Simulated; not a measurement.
# What PBE and CCSD(T) cost for C2H4FSi

C2H4FSi has 8 atoms, and is taken here with a charge of +1 and with spin multiplicity 1. A run at the CCSD(T)/def2-TZVPP level (191 basis functions) finished in 57 s, on 2 threads of an Intel Xeon Platinum 8259CL (Cascade Lake). Every run below took under a minute.

Neighbour distances: Si–C 1.79 to 2.16 Å, C–C 1.34 Å, F–H 0.92 Å, C–H 1.08 to 1.13 Å. No bond of normal length joins C2H3Si and HF, which come within 2.31 Å. Single points, computed with an electronic-structure code. Settings: def2-TZVPP (191 functions). Hardware for each run: 2 threads of an Intel Xeon Platinum 8259CL (Cascade Lake).
- PBE-D4: 2.7 s; energy −467.33551 hartree
- r²SCAN-D4: 3.7 s; energy −467.55739 hartree
- B3LYP-D4: 3.7 s; energy −467.71321 hartree
- PBE0-D4: 3.9 s; energy −467.36746 hartree, HOMO–LUMO gap 5.75 eV
- ωB97M-V: 11 s; energy −467.60441 hartree
- CCSD(T) (8 frozen orbitals): 57 s; energy −466.91394 hartree, correlation energy −0.72378 hartree

On like hardware and at like settings, r²SCAN-D4 took about 1.4 times as long as PBE-D4, ωB97M-V about 3.9 times and CCSD(T) about 21 times.

The CCSD(T) run was launched with `dft run in.yaml --threads 2 --pin off --events-out ev --progress --plain --max-ram 4352MiB`.

Each time is the wall time of a single run on a host shared with other jobs, which makes it rough. The times of the program are those of a development build of December 2026. Unless noted, its times include a search for a lower state from other starts. The results hold for the settings shown, and need not be converged.
